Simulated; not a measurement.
# The cost of calculations on CaGaCl3

The system is a crystal of composition CaGaCl3. A run at the r²SCAN level (10 atoms, 6×6×6 k mesh) needed 4.3 min, on 1 thread of an Intel Xeon 6975P-C (Granite Rapids). Every run below took under five minutes.

Cell: 10 atoms, space group R-3, edges of 8.445 Å, angles of 50.7°, 33.26 Å³ per atom. Single points with forces, stress, bands on a path, DOS, Bader charges and populations, computed with an electronic-structure code. Settings: a 6×6×6 k mesh; no spin polarisation. Hardware for each run: 1 thread of an Intel Xeon 6975P-C (Granite Rapids).

| Method | Basis | Gap (eV) | Pressure (GPa) | Largest force (eV/Å) | Wall time | Notes |
| --- | --- | --- | --- | --- | --- | --- |
| PBE | PAW, 420 eV | 3.45 | 0.0 | 0.003 | 2.8 min | also fields on a grid |
| PBEsol | PAW, 420 eV | 3.35 | −1.4 | 0.142 | 2.7 min |  |
| r²SCAN | PAW, 500 eV | 3.77 | −0.5 | 0.056 | 4.3 min |  |

No ratio to PBE is drawn for r²SCAN, since the runs differ in settings.

The r²SCAN run was launched with `dft run input.yaml --threads 1 --pin off --max-ram 2560MiB --backend cpu --events-out ev --progress --plain --runs-dir out`.

Each time is the wall time of a single run on a shared host, where other jobs can slow it. The program was a development build of December 2026, and later builds may differ in speed. Gaps are read on the k mesh, which can miss the band edges. The results hold for the settings shown, and need not be converged.
